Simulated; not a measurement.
# CH5ClFPSi at 12 levels of theory: results, times and hardware

CH5ClFPSi (SMILES C[Si](F)(P)Cl) has 10 atoms, and is taken here as neutral and with spin multiplicity 1. A run at the CCSD(T)/def2-TZVPP level (258 basis functions) took 3.4 min, on 4 threads of an Arm Neoverse V1. Every run below took under five minutes.

Neighbour distances include: Si–Cl 2.05 Å, Si–P 2.24 Å, Si–F 1.60 Å, Si–C 1.85 Å. Single points, computed with an electronic-structure code. Hardware for each run: 4 threads of an Arm Neoverse V1.

| Method | Basis | Energy (hartree) | Correlation energy (hartree) | HOMO–LUMO gap (eV) | Dipole (D) | Wall time | Notes |
| --- | --- | --- | --- | --- | --- | --- | --- |
| LDA | def2-TZVPP (258 functions) | −1227.31070 | – | 5.89 | – | 1.6 s |  |
| revPBE-D4 | def2-TZVPP (258 functions) | −1232.00919 | – | 5.96 | – | 2.6 s |  |
| B97M-V | def2-TZVPP (258 functions) | −1231.93403 | – | 6.48 | – | 12 s |  |
| r²SCAN-D4 | def2-TZVPP (258 functions) | −1232.10114 | – | 6.47 | 1.74 | 6.5 s | also forces |
| HF | 6-31G (67 functions) | −1229.29335 | – | – | – | 0.35 s |  |
| HSE06-D4 | def2-TZVPP (258 functions) | −1231.67713 | – | 7.23 | – | 5.5 s |  |
| LC-ωPBE | def2-TZVPP (258 functions) | −1231.84731 | – | 12.91 | – | 3.3 s |  |
| PBE0-D4 | def2-TZVPP (258 functions) | −1231.70557 | – | 8.01 | – | 4.6 s |  |
| B2PLYP | def2-TZVPP (258 functions) | −1231.77794 | – | – | – | 7.0 s | 17 frozen orbitals |
| MP2 | def2-QZVPP (474 functions) | −1230.63780 | −0.96712 | – | – | 36 s | 17 frozen orbitals |
| RPA@PBE | def2-TZVPP (258 functions) | −1231.04031 | −1.47315 | – | – | 9.0 s | 17 frozen orbitals |
| CCSD(T) | def2-TZVPP (258 functions) | −1230.61336 | −0.98107 | – | – | 3.4 min | 17 frozen orbitals |

At the same numerical settings on the same kind of machine, B2PLYP/def2-TZVPP took about 4.4 times as long as LDA/def2-TZVPP, RPA@PBE/def2-TZVPP about 5.6 times and CCSD(T)/def2-TZVPP about 130 times. No ratio to LDA/def2-TZVPP is drawn for r²SCAN-D4/def2-TZVPP or MP2/def2-QZVPP, since the runs differ in settings.

The CCSD(T)/def2-TZVPP run was launched with `dft run in.yaml --threads 4 --pin off --events-out ev --progress --plain --max-ram 10444MiB`.

Each time is the wall time of a single run on a host shared with other jobs, which makes it rough. The program was a development build of December 2026, and later builds may differ in speed. Unless noted, its times include a search for a lower state from other starts. The results hold for the settings shown, and need not be converged.
